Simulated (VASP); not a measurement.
What PBE and r²SCAN cost for Cr2TeO6

The system is a crystal of composition Cr2TeO6. A run at the r²SCAN level (18 atoms, 6×6×3 k mesh) took 36 min in VASP, with 1 MPI rank on an Intel Xeon.

Cell: 18 atoms, space group P4_2/mnm, edges of 4.546, 4.546 and 9.014 Å, angles of 90°, 10.35 Å³ per atom. Single points with forces and stress, run with VASP 6.6.1.

Method  Basis                       k mesh  Gap (eV)  Pressure (GPa)  Largest force (eV/Å)  Net moment (μB)  Wall time  Hardware                                                Notes
PBE     PAW (Cr_pv, O, Te), 600 eV  4×4×2   0.27      9.6             1.069                 11.99            10 min     1 MPI rank, Intel Xeon Platinum 8559C (Emerald Rapids)  spin-polarised; also populations
r²SCAN  PAW (Cr_pv, O, Te), 520 eV  6×6×3   none      −2.1            1.734                 –                36 min     1 MPI rank, Intel Xeon                                  no spin polarisation; also fields on a grid

No cost ratio is given, since the runs differ in hardware and settings. The forces show that the atoms are well away from equilibrium. The time of r²SCAN includes a first step with PBE, which took 9.5 min.

Each step of the r²SCAN run was launched with:
    mpirun -np 1 vasp_std > vasp.out

Each time is the wall time of a single run on a host shared with other jobs, which makes it rough. Gaps are read on the k mesh, which can miss the band edges. The results hold for the settings shown, and need not be converged.
